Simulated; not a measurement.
# The cost of calculations on CH6BKSi

CH6BKSi has 10 atoms, and is taken here as neutral and with spin multiplicity 1. A run at the r²SCAN-D4/def2-SVP level (100 basis functions) finished in 2.1 s, on 2 threads of an Arm Neoverse V2. Every run below took under ten seconds.

Neighbour distances include: K–Si 3.16 Å, K–B 3.53 Å, B–Si 1.88 Å, B–C 1.60 Å. Single points, run with an electronic-structure code. Hardware for each run: 2 threads of an Arm Neoverse V2.

| Method | Basis | Energy (hartree) | Wall time | Notes |
| --- | --- | --- | --- | --- |
| r²SCAN-D4 | def2-SVP (100 functions) | −955.63413 | 2.1 s | no search from other starts |
| HF | STO-3G (38 functions) | −943.93564 | 0.14 s |  |

No cost ratio is given, since the runs differ in settings.

The r²SCAN-D4/def2-SVP run was launched with `dft run input.yaml --threads 2 --pin off --max-ram 4350MiB --events-out events.jsonl --progress --plain --runs-dir runs`.

Times are wall-clock times, each measured once on a shared host, where other jobs can slow it. The program was a development build of December 2026, and later builds may differ in speed. Unless noted, its times include a search for a lower state from other starts. The results hold for the settings shown, and need not be converged.
